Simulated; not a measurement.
How long does r²SCAN take for C16H21B?

C16H21B (SMILES c1ccc(CC23CB4CC(CC(C4)C2)C3)cc1) has 38 atoms, and is taken here as neutral and with spin multiplicity 1. A run at the r²SCAN-D4/def2-SVP level (343 basis functions) finished in 3.6 s, on 8 threads of an Intel Xeon 6975P-C (Granite Rapids).

Neighbour distances: C–C 1.38 to 1.55 Å, B–C 1.57 Å, C–H 1.08 to 1.10 Å. Single points, run with an electronic-structure code. Each run used 8 threads of an Intel Xeon 6975P-C (Granite Rapids).

Method     Basis                     Energy (hartree)  HOMO–LUMO gap (eV)  Wall time  Notes
r²SCAN-D4  def2-SVP (343 functions)  −646.38146        5.08                3.6 s      no search from other starts
HF         STO-3G (106 functions)    −635.20247        –                   0.78 s

No ratio is drawn from the two times, since the runs differ in settings.

The r²SCAN-D4/def2-SVP run was launched with:
    dft run input.yaml --threads 8 --pin off --max-ram 20880MiB --events-out events.jsonl --progress --plain --runs-dir runs

Each time is the wall time of a single run on a host shared with other jobs, which makes it rough. The times of the program are those of a development build of December 2026. Unless noted, its times include a search for a lower state from other starts. The results hold for the settings shown, and need not be converged.
